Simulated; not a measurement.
# How long does RPA@PBE take for Pt5Cu?

Pt5Cu has 6 atoms, and is taken here with a charge of −1 and with spin multiplicity 1. A run at the RPA@PBE/def2-TZVPD level (263 basis functions) finished in 58 s, on 4 threads of an Intel Xeon 6975P-C (Granite Rapids), building on an earlier run. Every run below took under five minutes.

Neighbour distances: Pt–Pt 2.46 to 3.29 Å, Pt–Cu 2.53 to 2.64 Å. Single points, run with an electronic-structure code. Settings: def2-TZVPD (263 functions); no search from other starts; core potential; started from an earlier run. Hardware for each run: 4 threads of an Intel Xeon 6975P-C (Granite Rapids).

| Method | Energy (hartree) | Correlation energy (hartree) | HOMO–LUMO gap (eV) | Wall time | Notes |
| --- | --- | --- | --- | --- | --- |
| PBE-D4 | −2237.50329 | – | 0.06 | 6.0 s | also forces |
| r²SCAN-D4 | −2237.72260 | – | 0.21 | 8.5 s |  |
| B3LYP-D4 | −2237.71568 | – | 1.24 | 12 s |  |
| PBE0-D4 | −2237.15160 | – | 1.59 | 9.0 s |  |
| ωB97M-V | −2236.82233 | – | 4.91 | 98 s |  |
| MP2 | −2233.95340 | −2.95601 | – | 51 s | 9 frozen orbitals |
| RPA@PBE | −2234.39059 | −3.62720 | – | 58 s | 9 frozen orbitals |

No ratio to PBE-D4 is drawn for the higher levels, since the runs differ in settings.

The RPA@PBE run was launched with `dft run in.yaml --threads 4 --pin off --events-out ev --progress --plain --max-ram 4787MiB`.

Times are wall-clock times, each measured once on a shared host, where other jobs can slow it. The program was a development build of December 2026, and later builds may differ in speed. Results belong to these settings; their convergence is not shown here.
